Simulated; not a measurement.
# Timings for CH3BF2Ga: HF and r²SCAN

CH3BF2Ga has 8 atoms, and is taken here with a charge of +1 and with spin multiplicity 1. A run at the r²SCAN-D4/def2-SVP level (103 basis functions) needed 1.9 s, on 2 threads of an Arm Neoverse V2.

Neighbour distances: B–F 1.35 Å, B–C 1.54 Å, C–H 1.09 Å. No bond of normal length joins CH3BF2 and Ga, which come within 2.52 Å. Single points, computed with an electronic-structure code. Hardware for each run: 2 threads of an Arm Neoverse V2.
- r²SCAN-D4 (def2-SVP, 103 functions; no search from other starts): 1.9 s; energy −2188.60373 hartree, HOMO–LUMO gap 5.90 eV
- HF (STO-3G, 41 functions): 0.97 s; energy −2160.39949 hartree

No ratio is drawn from the two times, since the runs differ in settings.

The r²SCAN-D4/def2-SVP run was launched with `dft run input.yaml --threads 2 --pin off --max-ram 4350MiB --events-out events.jsonl --progress --plain --runs-dir runs`.

Times are wall-clock times, each measured once on a shared host, where other jobs can slow it. The program was a development build of December 2026, and later builds may differ in speed. Unless noted, its times include a search for a lower state from other starts. The results hold for the settings shown, and need not be converged.
